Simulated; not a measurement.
The cost of calculations on RbFeO3

The system is a crystal of composition RbFeO3. A run at the r²SCAN level (5 atoms, 10×10×10 k mesh) finished in 13 s, on 1 thread of an Arm Neoverse V2. Every run below took under a minute.

Cell: 5 atoms, space group Pm-3m, edges of 4.045 Å, angles of 90°, 13.24 Å³ per atom. Single points with forces and stress, computed with an electronic-structure code. Settings: a 10×10×10 k mesh; no spin polarisation. Each run used 1 thread of an Arm Neoverse V2.

Method  Basis        Gap (eV)  Pressure (GPa)  Wall time
PBE     PAW, 420 eV  none      −15.0           5.1 s
r²SCAN  PAW, 500 eV  none      −20.2           13 s

No ratio is drawn from the two times, since the runs differ in settings.

The r²SCAN run was launched with:
    dft run input.yaml --threads 1 --pin off --max-ram 2560MiB --backend cpu --events-out ev --progress --plain --runs-dir out

Each time is the wall time of a single run on a shared host, where other jobs can slow it. The program was a development build of December 2026, and later builds may differ in speed. The results hold for the settings shown, and need not be converged.
